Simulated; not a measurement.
# How long does CCSD(T) take for C7H10O?

C7H10O (SMILES CC=C1CC1=C(C)O) has 18 atoms, and is taken here as neutral and with spin multiplicity 1. A run at the CCSD(T)/def2-SVP level (162 basis functions) finished in 32 s, on 2 threads of an Intel Xeon 6975P-C (Granite Rapids). Every run below took under a minute.

Neighbour distances: C–O 1.36 Å, C–C 1.34 to 1.50 Å, O–H 0.97 Å, C–H 1.10 Å. Single points, run with an electronic-structure code. Each run used 2 threads of an Intel Xeon 6975P-C (Granite Rapids).

| Method | Basis | Energy (hartree) | Correlation energy (hartree) | Wall time | Notes |
| --- | --- | --- | --- | --- | --- |
| MP2 | def2-TZVPP (388 functions) | −347.17908 | −1.38646 | 16 s | 8 frozen orbitals |
| CCSD(T) | def2-SVP (162 functions) | −346.65239 | −1.24464 | 32 s | 8 frozen orbitals |

No cost ratio is given, since the runs differ in settings.

Another geometry was used too. Neighbour distances: C–O 1.38 Å, C–C 1.32 to 1.50 Å, O–H 0.96 Å, C–H 1.08 to 1.09 Å. Single point, run with an electronic-structure code. Settings: def2-SVP (162 functions); no search from other starts. r²SCAN-D4 took 2.1 s on 2 threads of an Intel Xeon 6975P-C (Granite Rapids). Result: energy −347.43698 hartree, HOMO–LUMO gap 3.89 eV.

The CCSD(T)/def2-SVP run was launched with `dft run input.yaml --threads 2 --pin off --max-ram 5220MiB --events-out events.jsonl --progress --plain --runs-dir runs`.

Times are wall-clock times, each measured once on a host shared with other jobs, which makes it rough. The program was a development build of December 2026, and later builds may differ in speed. Unless noted, its times include a search for a lower state from other starts. The results hold for the settings shown, and need not be converged.
